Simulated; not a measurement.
# Timings for VBiO4: PBE, HSE06 and more

The system is a crystal of composition VBiO4. A run at the HSE06 level (12 atoms, 4×4×4 k mesh) took 2.3 min, on one NVIDIA H100 GPU and 2 threads of an AMD EPYC 7R13 (Zen 3).

Cell: 12 atoms, space group I4_1/a, edges of 6.847 Å, angles of 136.1°, 136.1° and 63.9°, 12.70 Å³ per atom. Single points with forces, stress and bands on a path, run with an electronic-structure code. Settings: no spin polarisation. Hardware for each run: one NVIDIA H100 GPU and 2 threads of an AMD EPYC 7R13 (Zen 3).
- PBE (plane waves to 420 eV with PAW; 8×8×8 mesh): 16 s; gap 2.21 eV, pressure 4.9 GPa, largest force 0.251 eV/Å
- r²SCAN (plane waves to 500 eV with PAW; 8×8×8 mesh): 14 s; gap 2.45 eV, pressure 0.0 GPa, largest force 0.001 eV/Å
- HSE06 (plane waves to 420 eV with PAW; 4×4×4 mesh): 2.3 min; gap 3.45 eV, pressure −2.2 GPa, largest force 0.506 eV/Å
- PBE0 (plane waves to 420 eV with PAW; 4×4×4 mesh; also fields on a grid): 3.0 min; gap 4.16 eV, pressure −2.3 GPa, largest force 0.521 eV/Å

No ratio to PBE is drawn for r²SCAN, HSE06 or PBE0, since the runs differ in settings.

Starting cell: 12 atoms, space group I4_1/a, edges of 6.835 Å, angles of 136°, 136° and 64°, 12.67 Å³ per atom. Relaxations of cell and atoms, run with an electronic-structure code.
- PBE (plane waves to 420 eV with PAW; 8×8×8 mesh; no spin polarisation; also fields on a grid): 2.3 min on 4 threads of an Intel Xeon Platinum 8259CL (Cascade Lake); relaxed volume 13.10 Å³/atom, gap 2.23 eV
- r²SCAN (plane waves to 500 eV with PAW; 7×7×7 mesh; spin-polarised): 3.8 min on 4 threads of an Arm Neoverse V2; relaxed volume 12.70 Å³/atom, gap 2.51 eV

No cost ratio is given, since the runs differ in hardware and settings.

The r²SCAN (relaxation) run was launched with `dft run input.yaml --threads 4 --pin off --max-ram 11264MiB --backend cpu --events-out ev --progress --plain --runs-dir out`.

Each time is the wall time of a single run on a host shared with other jobs, which makes it rough. Other jobs may have used the GPU too. The program was a development build of December 2026, and later builds may differ in speed. With spin, its times can include a search for a lower state. Gaps are read on the k mesh, which can miss the band edges. Some runs may not have reached the lowest state. The results hold for the settings shown, and need not be converged.
